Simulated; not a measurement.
# The cost of calculations on C2H2F2Ga

C2H2F2Ga (SMILES C=[C][Ga]([F])[F]) has 7 atoms, and is taken here as neutral and with spin multiplicity 2. A run at the CCSD(T)/def2-SVP level (98 basis functions) needed 43 s, on 2 threads of an Intel Xeon Platinum 8488C (Sapphire Rapids). Every run below took under a minute.

Neighbour distances: Ga–F 1.76 Å, Ga–C 1.88 Å, C–C 1.31 Å, C–H 1.11 Å. Single points, run with an electronic-structure code. Settings: unrestricted. Each run used 2 threads of an Intel Xeon Platinum 8488C (Sapphire Rapids).

| Method | Basis | Energy (hartree) | Correlation energy (hartree) | Dipole (D) | Wall time | Notes |
| --- | --- | --- | --- | --- | --- | --- |
| PBE0 | def2-TZVPD (226 functions) | −2201.53142 | – | 3.70 | 13 s | also forces |
| MP2 | def2-TZVPP (200 functions) | −2200.15787 | −0.99114 | – | 14 s | 13 frozen orbitals |
| CCSD(T) | def2-SVP (98 functions) | −2199.42099 | −0.84527 | – | 43 s | 13 frozen orbitals |

No ratio to PBE0/def2-TZVPD is drawn for MP2/def2-TZVPP or CCSD(T)/def2-SVP, since the runs differ in settings. ⟨S²⟩ of the unrestricted determinant reaches 0.98, against 0.75 for a pure spin state.

Another geometry was used too. Neighbour distances: Ga–F 1.75 to 1.78 Å, Ga–C 2.01 Å, C–C 1.29 Å, C–H 1.08 to 1.09 Å. Single point, run with an electronic-structure code. Settings: def2-SVP (98 functions); unrestricted; no search from other starts. r²SCAN-D4 took 3.3 s on 2 threads of an Intel Xeon Platinum 8488C (Sapphire Rapids). Result: energy −2201.34031 hartree.

The CCSD(T)/def2-SVP run was launched with `dft run input.yaml --threads 2 --pin off --max-ram 4350MiB --events-out events.jsonl --progress --plain --runs-dir runs`.

Times are wall-clock times, each measured once on a shared host, where other jobs can slow it. The times of the program are those of a development build of December 2026. Unless noted, its times include a search for a lower state from other starts. Results belong to these settings; their convergence is not shown here.
